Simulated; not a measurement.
# BH2SeCl3: results and run times by method

BH2SeCl3 has 7 atoms, and is taken here with a charge of +1 and with spin multiplicity 2. A run at the PBE0-DH/aug-pcseg-2 level (301 basis functions) took 2.1 min, on 4 threads of an Arm Neoverse V1.

Neighbour distances: B–Se 2.31 Å, B–Cl 1.79 to 1.80 Å, Se–H 1.47 Å. Single points, run with an electronic-structure code. Settings: unrestricted. Each run used 4 threads of an Arm Neoverse V1.

| Method | Basis | Energy (hartree) | Wall time | Notes |
| --- | --- | --- | --- | --- |
| BLYP | x2c-TZVPPall (233 functions) | −3840.68884 | 51 s | also forces |
| wPBEh | STO-3G (52 functions) | −3765.36655 | 8.5 s |  |

No ratio is drawn from the two times, since the runs differ in settings.

Another geometry was used too. Neighbour distances: B–Se 2.34 Å, B–Cl 1.74 to 1.83 Å, Se–H 1.46 to 1.52 Å. The geometry need not be a minimum. Single point with forces, computed with an electronic-structure code. Settings: aug-pcseg-2 (301 functions); unrestricted. PBE0-DH (25 frozen orbitals) took 2.1 min on 4 threads of an Arm Neoverse V1. Result: energy −3807.12328 hartree.

The PBE0-DH/aug-pcseg-2 run was launched with `dft run in.yaml --threads 4 --pin off --events-out ev --progress --plain --max-ram 10444MiB`.

Times are wall-clock times, each measured once on a shared host, where other jobs can slow it. The program was a development build of December 2026, and later builds may differ in speed. Unless noted, its times include a search for a lower state from other starts. Results belong to these settings; their convergence is not shown here.
